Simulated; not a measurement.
# Mo15GaS32 at 2 levels of theory: results, times and hardware

The system is a slab of composition Mo15GaS32. A run at the HSE06 level (48 atoms, 1×1×1 k mesh) needed 65 s, on one NVIDIA H100 GPU and 4 threads of an AMD EPYC 7R13 (Zen 3). Every run below took under five minutes.

Cell: 48 atoms, edges of 12.562, 12.562 and 18.000 Å, angles of 90°, 90° and 120°. Single point with forces, populations, fields on a grid and analysis of states, computed with an electronic-structure code. Settings: plane waves to 420 eV with PAW; a 1×1×1 k mesh; spin-polarised. HSE06 took 65 s on one NVIDIA H100 GPU and 4 threads of an AMD EPYC 7R13 (Zen 3). Result: largest force 0.302 eV/Å.

At one k point in this cell, the results of HSE06 may be off.

Starting cell: 48 atoms, edges of 12.562, 12.562 and 18.000 Å, angles of 90°, 90° and 120°. Its atoms' positions may differ from those above. Relaxation of the atoms, computed with an electronic-structure code. Further output: populations. Settings: plane waves to 420 eV with PAW; a 1×1×1 k mesh; spin-polarised. PBEsol took 18 s on one NVIDIA H100 GPU and 4 threads of an AMD EPYC 7R13 (Zen 3). Result: gap 0.24 eV, net moment 1.00 μB.

The HSE06 run was launched with `dft run in.yaml --threads 4 --pin off --max-ram 42750MiB --runs-dir r --events-out ev --progress --plain --backend cuda --devices 0, --max-vram 37GiB`.

Times are wall-clock times, each measured once on a shared host, where other jobs can slow it. Other jobs may have used the GPU too. The program was a development build of December 2026, and later builds may differ in speed. With spin, its times can include a search for a lower state. Gaps lie between the cell's highest filled and lowest empty level on the k mesh. Results belong to these settings; their convergence is not shown here.
